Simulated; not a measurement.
# Timings for C4H11BSi: r²SCAN, CCSD(T) and more

C4H11BSi (SMILES BC1CCC1[SiH3]) has 17 atoms, and is taken here as neutral and with spin multiplicity 1. A run at the CCSD(T)/def2-SVP level (143 basis functions) finished in 30 s, on 2 threads of an Intel Xeon Platinum 8488C (Sapphire Rapids). Every run below took under a minute.

Neighbour distances include: Si–C 1.90 Å, C–C 1.55 to 1.57 Å, B–C 1.55 Å, Si–H 1.50 to 1.51 Å. Single points, computed with an electronic-structure code. Each one ran with 2 threads of an Intel Xeon Platinum 8488C (Sapphire Rapids).
- MP2 (def2-TZVPP, 351 functions; 10 frozen orbitals): 16 s; energy −472.41420 hartree, correlation energy −0.91089 hartree
- CCSD(T) (def2-SVP, 143 functions; 10 frozen orbitals): 30 s; energy −472.06235 hartree, correlation energy −0.85419 hartree

No ratio is drawn from the two times, since the runs differ in settings.

Another geometry was used too. Neighbour distances include: Si–C 1.89 Å, C–C 1.53 to 1.57 Å, B–C 1.55 Å, Si–H 1.46 to 1.47 Å. Single point, run with an electronic-structure code. Settings: def2-SVP (143 functions); no search from other starts. r²SCAN-D4 took 2.2 s on 2 threads of an Intel Xeon Platinum 8488C (Sapphire Rapids). Result: energy −472.94922 hartree, HOMO–LUMO gap 5.07 eV.

The CCSD(T)/def2-SVP run was launched with `dft run input.yaml --threads 2 --pin off --max-ram 5220MiB --events-out events.jsonl --progress --plain --runs-dir runs`.

Times are wall-clock times, each measured once on a shared host, where other jobs can slow it. The times of the program are those of a development build of December 2026. Unless noted, its times include a search for a lower state from other starts. The results hold for the settings shown, and need not be converged.
